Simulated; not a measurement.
# Timings for C2H9AlO4Ti: PBE, CCSD(T) and more

C2H9AlO4Ti has 17 atoms, and is taken here as neutral and with spin multiplicity 1. A run at the CCSD(T)/def2-TZVPP level needed 28 s, on one NVIDIA H100 GPU and 2 threads of an AMD EPYC 7R13 (Zen 3). Every run below took under a minute.

Neighbour distances include: Ti–Al 2.78 Å, Ti–O 1.71 to 1.94 Å, Al–O 1.86 to 1.94 Å, Al–C 1.96 Å. Single points, computed with an electronic-structure code. Settings: def2-TZVPP.

| Method | Energy (hartree) | Dipole (D) | Wall time | Hardware | Notes |
| --- | --- | --- | --- | --- | --- |
| LDA | −1468.95588 | 3.25 | 2.3 s | 8 threads, Intel Xeon Platinum 8488C (Sapphire Rapids) | also forces |
| PBE-D4 | −1474.16890 | 3.26 | 3.0 s | 8 threads, Intel Xeon Platinum 8488C (Sapphire Rapids) | also forces |
| B97M-V | −1474.57344 | 3.42 | 9.3 s | 8 threads, Intel Xeon Platinum 8488C (Sapphire Rapids) | also forces |
| r²SCAN-D4 | −1474.70053 | 3.41 | 5.0 s | 8 threads, Intel Xeon Platinum 8488C (Sapphire Rapids) | also forces |
| B3LYP-D4 | −1475.00255 | 3.43 | 6.9 s | 8 threads, Intel Xeon Platinum 8488C (Sapphire Rapids) | also forces |
| PBE0-D4 | −1474.19953 | 3.43 | 6.9 s | 8 threads, Intel Xeon Platinum 8488C (Sapphire Rapids) | also forces |
| ωB97M-V | −1474.71384 | 3.52 | 13 s | 8 threads, Intel Xeon Platinum 8488C (Sapphire Rapids) | also forces |
| PBE-QIDH | −1473.93959 | – | 9.3 s | 8 threads, Intel Xeon Platinum 8488C (Sapphire Rapids) |  |
| MP2 | −1473.08058 | – | 6.8 s | 8 threads, Intel Xeon Platinum 8488C (Sapphire Rapids) |  |
| CCSD(T) | −1473.18934 | – | 28 s | 1 × NVIDIA H100 + 2 threads, AMD EPYC 7R13 (Zen 3) |  |

With matching settings and hardware, r²SCAN-D4 took about 1.7 times as long as PBE-D4, and ωB97M-V about 4.3 times. No ratio to PBE-D4 is drawn for PBE-QIDH, MP2 or CCSD(T), since the runs differ in hardware or settings.

The MP2 run was launched with `dft run input.yaml --threads 8 --pin off --max-ram 18432MiB --backend cpu --events-out ev --progress --plain --runs-dir out`.

Times are wall-clock times, each measured once on a host shared with other jobs, which makes it rough. Other jobs may have used the GPU too. The program was a development build of December 2026, and later builds may differ in speed. Unless noted, its times include a search for a lower state from other starts. The results hold for the settings shown, and need not be converged.
